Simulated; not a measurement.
# The cost of calculations on InAlOF2

InAlOF2 (SMILES [F][Al]1[O][In]1[F]) has 5 atoms, and is taken here as neutral and with spin multiplicity 1. A run at the CCSD(T)/def2-SVP level (86 basis functions) finished in 4.5 s, on 1 thread of an AMD EPYC 9R45 (Zen 5). Every run below took under ten seconds.

Neighbour distances include: In–Al 2.55 Å, In–F 1.95 Å, In–O 2.21 Å, Al–F 1.65 Å. Single points, run with an electronic-structure code. Settings: core potential. Each run used 1 thread of an AMD EPYC 9R45 (Zen 5).
- MP2 (def2-TZVPP, 185 functions; 12 frozen orbitals): 3.3 s; energy −706.23347 hartree, correlation energy −1.09699 hartree
- CCSD(T) (def2-SVP, 86 functions; 12 frozen orbitals): 4.5 s; energy −705.41185 hartree, correlation energy −0.72928 hartree

No ratio is drawn from the two times, since the runs differ in settings.

The CCSD(T)/def2-SVP run was launched with `dft run input.yaml --threads 1 --pin off --max-ram 2610MiB --events-out events.jsonl --progress --plain --runs-dir runs`.

Each time is the wall time of a single run on a host shared with other jobs, which makes it rough. The times of the program are those of a development build of December 2026. Unless noted, its times include a search for a lower state from other starts. The results hold for the settings shown, and need not be converged.
